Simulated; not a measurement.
Timings for CdB63N63: PBE, HSE06 and more

The system is a supercell of composition CdB63N63 with a charge of +1 per cell. A run at the HSE06 level (127 atoms, 1×1×1 shifted k mesh) finished in 52 s, on one NVIDIA H100 GPU and 4 threads of an AMD EPYC 7R13 (Zen 3), building on an earlier run. Every run below took under a minute.

Cell: 127 atoms, edges of 10.251 Å, angles of 60°, 6.00 Å³ per atom. Single points with forces, computed with an electronic-structure code. Settings: spin-polarised; total moment held. Each one ran with one NVIDIA H100 GPU and 4 threads of an AMD EPYC 7R13 (Zen 3).

Method  Basis                         k mesh         Gap (eV)  Largest force (eV/Å)  Net moment (μB)  Wall time  Notes
PBE     PAW (an earlier set), 420 eV  2×2×2 shifted  0.08      0.433                 1.00             26 s       started from an earlier run; also populations, field gradients and analysis of states
r²SCAN  PAW (an earlier set), 500 eV  1×1×1 shifted  0.21      0.113                 1.00             6.0 s
HSE06   PAW (an earlier set), 420 eV  1×1×1 shifted  0.81      0.393                 1.00             52 s       started from an earlier run; also populations, field gradients and analysis of states

No ratio to PBE is drawn for r²SCAN or HSE06, since the runs differ in settings. At one k point in this cell, the results of HSE06 may be off.

Times are wall-clock times, each measured once on a host shared with other jobs, which makes it rough. Other jobs may have used the GPU too. The program was a development build of December 2026, and later builds may differ in speed. With spin, its times can include a search for a lower state. Gaps lie between the cell's highest filled and lowest empty level on the k mesh. The 1×1×1 mesh is coarse, and a denser one would cost more. The results hold for the settings shown, and need not be converged.
